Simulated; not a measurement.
# How long does PBE0 take for BiTe2?

BiTe2 has 3 atoms, and is taken here with a charge of +1 and with spin multiplicity 1. A run at the PBE0-D4/def2-TZVP level (150 basis functions) needed 2.3 s, on 4 threads of an Arm Neoverse V1, building on an earlier run.

Neighbour distances: Bi–Te 2.87 Å, Te–Te 2.83 Å. Single points, computed with an electronic-structure code. Settings: def2-TZVP (150 functions); no search from other starts; core potential; started from an earlier run. Each run used 4 threads of an Arm Neoverse V1.
- PBE-D4: 1.4 s; energy −750.53776 hartree, HOMO–LUMO gap 0.14 eV
- r²SCAN-D4: 3.3 s; energy −750.81205 hartree, HOMO–LUMO gap 0.28 eV
- PBE0-D4: 2.3 s; energy −750.52929 hartree, HOMO–LUMO gap 1.49 eV

No ratio to PBE-D4 is drawn for r²SCAN-D4 or PBE0-D4, because of a start from an earlier run.

The PBE0-D4 run was launched with `dft run in.yaml --threads 4 --pin off --events-out ev --progress --plain --max-ram 3916MiB`.

Times are wall-clock times, each measured once on a host shared with other jobs, which makes it rough. The times of the program are those of a development build of December 2026. The results hold for the settings shown, and need not be converged.
